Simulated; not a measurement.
# What HF and r²SCAN cost for GeSiPH7

GeSiPH7 has 10 atoms, and is taken here as neutral and with spin multiplicity 1. A run at the r²SCAN-D4/def2-SVP level (103 basis functions) finished in 1.6 s, on 2 threads of an Intel Xeon 6975P-C (Granite Rapids). Every run below took under ten seconds.

Neighbour distances include: Ge–Si 2.41 Å, Si–P 2.41 Å, Ge–H 1.59 to 1.62 Å, P–H 1.38 to 1.40 Å. Single points, computed with an electronic-structure code. Each one ran with 2 threads of an Intel Xeon 6975P-C (Granite Rapids).

| Method | Basis | Energy (hartree) | HOMO–LUMO gap (eV) | Wall time | Notes |
| --- | --- | --- | --- | --- | --- |
| r²SCAN-D4 | def2-SVP (103 functions) | −2711.45084 | 2.37 | 1.6 s | no search from other starts |
| HF | STO-3G (43 functions) | −2678.21088 | – | 0.20 s |  |

No cost ratio is given, since the runs differ in settings.

The r²SCAN-D4/def2-SVP run was launched with `dft run input.yaml --threads 2 --pin off --max-ram 4350MiB --events-out events.jsonl --progress --plain --runs-dir runs`.

Each time is the wall time of a single run on a host shared with other jobs, which makes it rough. The program was a development build of December 2026, and later builds may differ in speed. Unless noted, its times include a search for a lower state from other starts. Results belong to these settings; their convergence is not shown here.
